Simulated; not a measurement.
# Li2ZrZnS3 at 2 levels of theory: results, times and hardware

The system is a crystal of composition Li2ZrZnS3. A run at the r²SCAN level (7 atoms, 12×12×4 k mesh) took 72 s, on 1 thread of an Intel Xeon Platinum 8259CL (Cascade Lake).

Cell: 7 atoms, space group P-6m2, edges of 3.798, 3.798 and 10.231 Å, angles of 90°, 90° and 120°, 18.26 Å³ per atom. Single points with forces and stress, computed with an electronic-structure code. Settings: no spin polarisation. Hardware for each run: 1 thread of an Intel Xeon Platinum 8259CL (Cascade Lake).
- PBE (plane waves to 420 eV with PAW; 6×6×2 mesh): 9.1 s; gap 0.32 eV, pressure 0.0 GPa, largest force 0.033 eV/Å
- r²SCAN (plane waves to 500 eV with PAW; 12×12×4 mesh): 72 s; gap 0.06 eV, pressure −0.9 GPa, largest force 0.114 eV/Å

No cost ratio is given, since the runs differ in settings.

The r²SCAN run was launched with `dft run input.yaml --threads 1 --pin off --max-ram 2560MiB --backend cpu --events-out ev --progress --plain --runs-dir out`.

Each time is the wall time of a single run on a host shared with other jobs, which makes it rough. The times of the program are those of a development build of December 2026. Gaps are read on the k mesh, which can miss the band edges. The results hold for the settings shown, and need not be converged.
